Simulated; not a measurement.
# B4Si at 8 levels of theory: results, times and hardware

B4Si has 5 atoms, and is taken here with a charge of +1 and with spin multiplicity 2. A run at the CCSD(T)/def2-TZVPP level (166 basis functions) took 36 s, on 4 threads of an Arm Neoverse V2, building on an earlier run.

Neighbour distances: B–Si 1.90 to 2.17 Å, B–B 1.56 to 1.86 Å. Single points, computed with an electronic-structure code. Settings: unrestricted; no search from other starts; started from an earlier run. Hardware for each run: 4 threads of an Arm Neoverse V2.

| Method | Basis | Energy (hartree) | Correlation energy (hartree) | Wall time | Notes |
| --- | --- | --- | --- | --- | --- |
| PBE-D4 | def2-TZVP (161 functions) | −388.07431 | – | 2.1 s | also forces |
| B97M-V | def2-TZVP (161 functions) | −388.35392 | – | 6.0 s |  |
| r²SCAN-D4 | def2-TZVP (161 functions) | −388.27799 | – | 4.4 s |  |
| LC-ωPBE | def2-TZVP (161 functions) | −388.11313 | – | 5.5 s |  |
| PBE0-D4 | def2-TZVP (161 functions) | −388.10023 | – | 2.7 s |  |
| ωB97M-V | def2-TZVP (161 functions) | −388.28967 | – | 18 s |  |
| MP2 | def2-TZVP (161 functions) | −387.54561 | −0.39663 | 1.6 s | 9 frozen orbitals |
| CCSD(T) | def2-TZVPP (166 functions) | −387.62990 | −0.48086 | 36 s | 9 frozen orbitals |

No ratio to PBE-D4/def2-TZVP is drawn for the higher levels, since the runs differ in settings. ⟨S²⟩ of the unrestricted determinant reaches 1.63, against 0.75 for a pure spin state. The T1 diagnostic reaches 0.079, so coupled cluster is less dependable here than usual.

The CCSD(T)/def2-TZVPP run was launched with `dft run in.yaml --threads 4 --pin off --events-out ev --progress --plain --max-ram 4787MiB`.

Times are wall-clock times, each measured once on a host shared with other jobs, which makes it rough. The times of the program are those of a development build of December 2026. The results hold for the settings shown, and need not be converged.
